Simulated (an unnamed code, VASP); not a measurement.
# RhPb at 2 levels of theory: results, times and hardware

The system is a crystal of composition RhPb. A relaxation of cell and atoms at the r²SCAN level (2 atoms, 8×8×6 k mesh) finished in 27 min in VASP, with 1 MPI rank on an AMD EPYC 7R13 (Zen 3).

Starting cell: 2 atoms, space group P4/mmm, edges of 2.833, 2.833 and 3.263 Å, angles of 90°, 13.09 Å³ per atom. Relaxation of cell and atoms, computed with the unnamed code. Settings: plane waves to 420 eV with PAW; an 8×8×6 k mesh; no spin polarisation; PBEsol. Result: relaxed volume 18.35 Å³/atom, no gap.

Starting cell: 2 atoms, space group P4/mmm, edges of 2.855, 2.855 and 3.276 Å, angles of 90°, 13.35 Å³ per atom. Relaxation of cell and atoms, computed with VASP 6.6.1. Settings: plane waves to 550 eV with PAW (Pb_d, Rh_pv); an 8×8×6 k mesh; no spin polarisation. r²SCAN took 27 min with 1 MPI rank on an AMD EPYC 7R13 (Zen 3). Result: relaxed volume 18.83 Å³/atom, no gap.

The time of r²SCAN includes a first relaxation with PBE, which took 7.1 min. A busy host probably lengthened the run of r²SCAN.

Each step of the r²SCAN run was launched with `mpirun -np 1 vasp_std > vasp.out`.

Each time is the wall time of a single run on a shared host, where other jobs can slow it. The results hold for the settings shown, and need not be converged.
